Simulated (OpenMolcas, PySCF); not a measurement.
# C4H10Hg: results and run times by method

C4H10Hg (SMILES C[CH2][Hg][CH2]C) has 15 atoms, and is taken here as neutral and with spin multiplicity 1. A run at the B2PLYP/def2-SVP level (138 basis functions) finished in 53 s in PySCF, on 1 thread of an Intel Xeon Platinum 8259CL (Cascade Lake).

Neighbour distances: Hg–C 2.11 Å, C–C 1.52 Å, C–H 1.09 to 1.10 Å. Single points, computed with PySCF 2.14.0. Settings: def2-SVP (138 functions); core potential. Hardware for each run: 1 thread of an Intel Xeon Platinum 8259CL (Cascade Lake).

| Method | Energy (hartree) | HOMO–LUMO gap (eV) | Dipole (D) | Wall time | Notes |
| --- | --- | --- | --- | --- | --- |
| BLYP | −311.64090 | 4.53 | 0.05 | 1.7 min | also forces |
| SVWN5 | −310.05300 | 4.60 | 0.01 | 65 s | also forces |
| HF | −309.64881 | 11.37 | 0.17 | 44 s | also forces |
| PBE0 | −311.58102 | 6.44 | 0.08 | 2.0 min | also forces |
| B2PLYP | −311.36254 | – | – | 53 s | 4 frozen orbitals |

With matching settings and hardware, PBE0 took about 1.2 times as long as BLYP. No ratio to BLYP is drawn for B2PLYP, since the runs differ in settings.

Another geometry was used too. Neighbour distances: Hg–C 2.45 Å, C–C 1.53 Å, C–H 1.09 Å. Single point with forces, run with OpenMolcas 26.06. Settings: def2-TZVP (227 functions); RICD fitting; core potential. r²SCAN result: energy −311.90016 hartree, HOMO–LUMO gap 3.76 eV, dipole 0.04 D.

The B2PLYP/def2-SVP run was launched with `OMP_NUM_THREADS=1 python job.py`.

Each time is the wall time of a single run on a shared host, where other jobs can slow it. Results belong to these settings; their convergence is not shown here.
